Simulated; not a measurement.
# C3H7FSi at 2 levels of theory: results, times and hardware

C3H7FSi has 12 atoms, and is taken here with a charge of +1 and with spin multiplicity 2. A run at the PBE0-DH/pcseg-2 level (252 basis functions) took 29 s, on 4 threads of an Arm Neoverse V1. Every run below took under five minutes.

Neighbour distances include: Si–C 1.87 to 1.88 Å, C–F 1.36 Å, C–C 1.32 Å, Si–H 1.49 Å. Single point with forces, run with an electronic-structure code. Settings: def2-TZVP (203 functions); unrestricted. ωB97X-V took 91 s on 4 threads of an Arm Neoverse V1. Result: energy −507.46579 hartree.

Another geometry was used too. Neighbour distances include: Si–C 1.76 to 1.92 Å, C–F 1.29 Å, C–C 1.46 Å, Si–H 1.41 to 1.49 Å. The geometry need not be a minimum. Single point with forces, run with an electronic-structure code. Settings: pcseg-2 (252 functions); unrestricted. PBE0-DH (9 frozen orbitals) took 29 s on 4 threads of an Arm Neoverse V1. Result: energy −507.06783 hartree.

The PBE0-DH/pcseg-2 run was launched with `dft run in.yaml --threads 4 --pin off --events-out ev --progress --plain --max-ram 10444MiB`.

Each time is the wall time of a single run on a shared host, where other jobs can slow it. The program was a development build of December 2026, and later builds may differ in speed. Unless noted, its times include a search for a lower state from other starts. Results belong to these settings; their convergence is not shown here.
